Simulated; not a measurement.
# The cost of calculations on CH8GaNSi

CH8GaNSi (SMILES [NH2][GaH][CH2][SiH3]) has 12 atoms, and is taken here as neutral and with spin multiplicity 1. A run at the CCSD(T)/def2-TZVPP level (264 basis functions) took 3.7 min, on 4 threads of an Arm Neoverse V1. Every run below took under five minutes.

Neighbour distances include: Ga–N 1.82 Å, Ga–C 1.97 Å, Si–C 1.86 Å, Ga–H 1.56 Å. Single points, run with an electronic-structure code. Each run used 4 threads of an Arm Neoverse V1.

| Method | Basis | Energy (hartree) | Correlation energy (hartree) | HOMO–LUMO gap (eV) | Dipole (D) | Wall time | Notes |
| --- | --- | --- | --- | --- | --- | --- | --- |
| LDA | def2-TZVPP (264 functions) | −2307.02312 | – | 4.62 | – | 2.4 s |  |
| revPBE-D4 | def2-TZVPP (264 functions) | −2311.87707 | – | 4.73 | – | 3.4 s |  |
| B97M-V | def2-TZVPP (264 functions) | −2311.63610 | – | 5.06 | – | 13 s |  |
| r²SCAN-D4 | def2-TZVPP (264 functions) | −2311.99365 | – | 5.22 | 0.94 | 8.0 s | also forces |
| CAM-B3LYP-D4 | def2-TZVPP (264 functions) | −2312.17005 | – | 9.11 | – | 4.5 s |  |
| HSE06-D4 | def2-TZVPP (264 functions) | −2311.58605 | – | 6.01 | – | 4.2 s |  |
| PBE0-D4 | def2-TZVPP (264 functions) | −2311.59979 | – | 6.78 | – | 6.0 s |  |
| B2PLYP | def2-TZVPP (264 functions) | −2311.51422 | – | – | – | 6.5 s | 16 frozen orbitals |
| MP2 | def2-QZVPP (513 functions) | −2310.32528 | −1.04318 | – | – | 40 s | 16 frozen orbitals |
| RPA@PBE | def2-TZVPP (264 functions) | −2310.43798 | −1.27759 | – | – | 8.0 s | 16 frozen orbitals |
| CCSD(T) | def2-TZVPP (264 functions) | −2310.05728 | −0.82961 | – | – | 3.7 min | 16 frozen orbitals |

On like hardware and at like settings, B2PLYP/def2-TZVPP took about 2.8 times as long as LDA/def2-TZVPP, RPA@PBE/def2-TZVPP about 3.4 times and CCSD(T)/def2-TZVPP about 94 times. No ratio to LDA/def2-TZVPP is drawn for r²SCAN-D4/def2-TZVPP or MP2/def2-QZVPP, since the runs differ in settings.

The CCSD(T)/def2-TZVPP run was launched with `dft run in.yaml --threads 4 --pin off --events-out ev --progress --plain --max-ram 10444MiB`.

Times are wall-clock times, each measured once on a shared host, where other jobs can slow it. The program was a development build of December 2026, and later builds may differ in speed. Unless noted, its times include a search for a lower state from other starts. Results belong to these settings; their convergence is not shown here.
